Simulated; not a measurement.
# Timings for Ta2W3: PBE, r²SCAN and more

The system is a crystal of composition Ta2W3. A run at the r²SCAN level (5 atoms, 14×14×14 k mesh) finished in 3.6 min, on 4 threads of an Arm Neoverse N1. Every run below took under five minutes.

Cell: 5 atoms, space group Fmmm, edges of 11.639, 11.522 and 2.807 Å, angles of 85.4°, 80.7° and 13.9°, 16.88 Å³ per atom. Single points with forces, stress, bands on a path, DOS, Bader charges and populations, run with an electronic-structure code. Settings: a 14×14×14 k mesh; no spin polarisation. Hardware for each run: 4 threads of an Arm Neoverse N1.

| Method | Basis | Gap (eV) | Pressure (GPa) | Largest force (eV/Å) | Wall time | Notes |
| --- | --- | --- | --- | --- | --- | --- |
| PBE | PAW, 420 eV | none | 0.0 | 0.001 | 2.0 min | also fields on a grid |
| PBEsol | PAW, 420 eV | none | −7.8 | 0.051 | 2.0 min | also fields on a grid |
| r²SCAN | PAW, 500 eV | none | −3.7 | 0.048 | 3.6 min |  |

No ratio to PBE is drawn for r²SCAN, since the runs differ in settings.

The r²SCAN run was launched with `dft run input.yaml --threads 4 --pin off --max-ram 8192MiB --backend cpu --events-out ev --progress --plain --runs-dir out`.

Each time is the wall time of a single run on a host shared with other jobs, which makes it rough. The times of the program are those of a development build of December 2026. The results hold for the settings shown, and need not be converged.
